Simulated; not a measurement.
# How long does CCSD(T) take for C5H3N3?

C5H3N3 has 11 atoms, and is taken here with a charge of +1 and with spin multiplicity 2. A run at the CCSD(T)/def2-TZVPP level (290 basis functions) took 68 s, on one NVIDIA H100 GPU and 2 threads of an AMD EPYC 7R13 (Zen 3). Every run below took under five minutes.

Neighbour distances: C–N 1.15 Å, C–C 1.47 to 1.55 Å, C–H 1.09 Å. Single points, run with an electronic-structure code. Settings: unrestricted. Hardware for each run: one NVIDIA H100 GPU and 2 threads of an AMD EPYC 7R13 (Zen 3).

| Method | Basis | Energy (hartree) | Correlation energy (hartree) | Wall time | Notes |
| --- | --- | --- | --- | --- | --- |
| PBE-D4 | def2-TZVPP (290 functions) | −355.78015 | – | 23 s |  |
| r²SCAN-D4 | def2-TZVPP (290 functions) | −355.98955 | – | 34 s |  |
| B3LYP-D4 | def2-TZVPP (290 functions) | −356.20136 | – | 15 s |  |
| PBE0-D4 | def2-TZVPP (290 functions) | −355.76171 | – | 21 s |  |
| ωB97M-V | def2-TZVPP (290 functions) | −356.06370 | – | 20 s |  |
| B2PLYP | def2-TZVPP (290 functions) | −355.90170 | – | 25 s | 8 frozen orbitals |
| MP2 | def2-QZVPP (546 functions) | −355.42987 | −1.34689 | 47 s | 8 frozen orbitals |
| CCSD(T) | def2-TZVPP (290 functions) | −355.43384 | −1.36508 | 68 s | 8 frozen orbitals |

No ratio to PBE-D4/def2-TZVPP is drawn for the higher levels, because of different settings or searches for a lower state. The T1 diagnostic reaches 0.045, so coupled cluster is less dependable here than usual.

The CCSD(T)/def2-TZVPP run was launched with `dft run in.yaml --threads 2 --pin off --events-out ev --progress --plain --max-ram 32768MiB --backend cuda --devices 0, --max-vram 18GiB`.

Each time is the wall time of a single run on a host shared with other jobs, which makes it rough. Other jobs may have used the GPU too. The times of the program are those of a development build of December 2026. Unless noted, its times include a search for a lower state from other starts. The results hold for the settings shown, and need not be converged.
